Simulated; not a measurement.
# What PBE and CCSD(T) cost for C2H5Mg

C2H5Mg has 8 atoms, and is taken here with a charge of +1 and with spin multiplicity 1. A run at the CCSD(T)/def2-TZVPP level (164 basis functions) finished in 30 s, on 2 threads of an Arm Neoverse V2. Every run below took under a minute.

Neighbour distances: Mg–C 2.07 to 2.23 Å, C–H 1.09 to 1.10 Å. Single points, run with an electronic-structure code. Settings: def2-TZVPP (164 functions). Each one ran with 2 threads of an Arm Neoverse V2.

| Method | Energy (hartree) | Correlation energy (hartree) | HOMO–LUMO gap (eV) | Wall time | Notes |
| --- | --- | --- | --- | --- | --- |
| PBE-D4 | −278.70221 | – | – | 2.6 s |  |
| r²SCAN-D4 | −278.85889 | – | – | 6.0 s |  |
| B3LYP-D4 | −278.97562 | – | – | 2.2 s |  |
| PBE0-D4 | −278.72911 | – | 1.37 | 1.6 s |  |
| ωB97M-V | −278.87736 | – | – | 6.0 s |  |
| CCSD(T) | −278.50481 | −0.56346 | – | 30 s | 3 frozen orbitals |

On like hardware and at like settings, r²SCAN-D4 took about 2.3 times as long as PBE-D4, ωB97M-V about 2.4 times and CCSD(T) about 12 times.

The CCSD(T) run was launched with `dft run in.yaml --threads 2 --pin off --events-out ev --progress --plain --max-ram 4352MiB`.

Each time is the wall time of a single run on a host shared with other jobs, which makes it rough. The times of the program are those of a development build of December 2026. Unless noted, its times include a search for a lower state from other starts. The results hold for the settings shown, and need not be converged.
